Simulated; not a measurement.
# How long does HSE06 take for ZrGe40H24O8Cl4?

The system is a slab of composition ZrGe40H24O8Cl4. A run at the HSE06-D3(BJ) level (77 atoms, 1×1×1 k mesh) needed 23 s, on one NVIDIA H100 GPU and 4 threads of an AMD EPYC 7R13 (Zen 3).

Cell: 77 atoms, edges of 11.316, 11.316 and 24.327 Å, angles of 90°. Single points, run with an electronic-structure code. Settings: a 1×1×1 k mesh; no spin polarisation. Each one ran with one NVIDIA H100 GPU and 4 threads of an AMD EPYC 7R13 (Zen 3).

| Method | Basis | Gap (eV) | Largest force (eV/Å) | Wall time | Notes |
| --- | --- | --- | --- | --- | --- |
| PBE-D3(BJ) | PAW, 420 eV | 1.24 | 0.280 | 7.9 s | also forces |
| r²SCAN+rVV10 | PAW, 500 eV | 1.51 | 0.588 | 18 s | also forces |
| HSE06-D3(BJ) | PAW, 420 eV | 1.98 | – | 23 s |  |

No ratio to PBE-D3(BJ) is drawn for r²SCAN+rVV10 or HSE06-D3(BJ), since the runs differ in settings. From PBE-D3(BJ) to HSE06-D3(BJ) the gap goes from 1.24 to 1.98 eV.

Times are wall-clock times, each measured once on a shared host, where other jobs can slow it. Other jobs may have used the GPU too. The times of the program are those of a development build of December 2026. Gaps lie between the cell's highest filled and lowest empty level on the k mesh. Results belong to these settings; their convergence is not shown here.
